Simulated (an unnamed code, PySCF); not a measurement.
# C2H4OS: results and run times by method

C2H4OS (SMILES C=C(O)S) has 8 atoms, and is taken here as neutral and with spin multiplicity 1. A run at the CCSD(T)/def2-TZVPP level (191 basis functions) took 61 s in the unnamed code, on 2 threads of an Arm Neoverse V1. Every run below took under five minutes.

Neighbour distances include: C–S 1.77 Å, C–O 1.36 Å, C–C 1.33 Å, S–H 1.35 Å. Single points, run with the unnamed code. Hardware for each run: 2 threads of an Arm Neoverse V1.

| Method | Basis | Energy (hartree) | Correlation energy (hartree) | HOMO–LUMO gap (eV) | Dipole (D) | Wall time | Notes |
| --- | --- | --- | --- | --- | --- | --- | --- |
| LDA | def2-TZVPP (191 functions) | −549.44944 | – | 4.63 | – | 1.3 s |  |
| revPBE-D4 | def2-TZVPP (191 functions) | −551.98631 | – | 4.66 | – | 2.2 s |  |
| B97M-V | def2-TZVPP (191 functions) | −551.96043 | – | 5.14 | – | 9.5 s |  |
| r²SCAN-D4 | def2-TZVPP (191 functions) | −551.97343 | – | 5.10 | 1.14 | 5.5 s | also forces |
| HSE06-D4 | def2-TZVPP (191 functions) | −551.75836 | – | 6.01 | – | 3.1 s |  |
| LC-ωPBE | def2-TZVPP (191 functions) | −551.86930 | – | 11.75 | – | 2.6 s |  |
| PBE0-D4 | def2-TZVPP (191 functions) | −551.77387 | – | 6.79 | – | 2.9 s |  |
| PBE-QIDH | def2-TZVPP (191 functions) | −551.65802 | – | – | – | 5.5 s | 8 frozen orbitals |
| MP2 | def2-QZVPP (361 functions) | −551.31779 | −0.79674 | – | – | 18 s | 8 frozen orbitals |
| RPA@PBE | def2-TZVPP (191 functions) | −551.64975 | −1.19417 | – | – | 5.0 s | 8 frozen orbitals |
| CCSD(T) | def2-TZVPP (191 functions) | −551.30933 | −0.80673 | – | – | 61 s | 8 frozen orbitals |

With matching settings and hardware, PBE-QIDH/def2-TZVPP took about 4.2 times as long as LDA/def2-TZVPP, RPA@PBE/def2-TZVPP about 3.9 times and CCSD(T)/def2-TZVPP about 47 times. No ratio to LDA/def2-TZVPP is drawn for r²SCAN-D4/def2-TZVPP or MP2/def2-QZVPP, since the runs differ in settings.

Another geometry was used too. Neighbour distances include: C–S 1.77 Å, C–O 1.35 Å, C–C 1.34 Å, S–H 1.35 Å. Single points, run with PySCF 2.14.0 (with in-house routines). Settings: def2-TZVP (154 functions); density fitting. Each one ran with 1 thread of an Arm Neoverse N1.

| Method | Energy (hartree) | HOMO–LUMO gap (eV) | Dipole (D) |
| --- | --- | --- | --- |
| PBE-D3(BJ) | −551.73451 | 4.56 | 1.67 |
| r²SCAN-D3(BJ) | −551.97016 | 5.01 | 1.72 |
| HF | −550.49899 | 12.53 | 1.74 |
| B3LYP-D3(BJ) | −552.11111 | 6.21 | 1.65 |

The CCSD(T)/def2-TZVPP run was launched with `dft run in.yaml --threads 2 --pin off --events-out ev --progress --plain --max-ram 4352MiB`.

Each time is the wall time of a single run on a host shared with other jobs, which makes it rough. The times of the unnamed code are those of a development build of December 2026. Unless noted, its times include a search for a lower state from other starts. The results hold for the settings shown, and need not be converged.
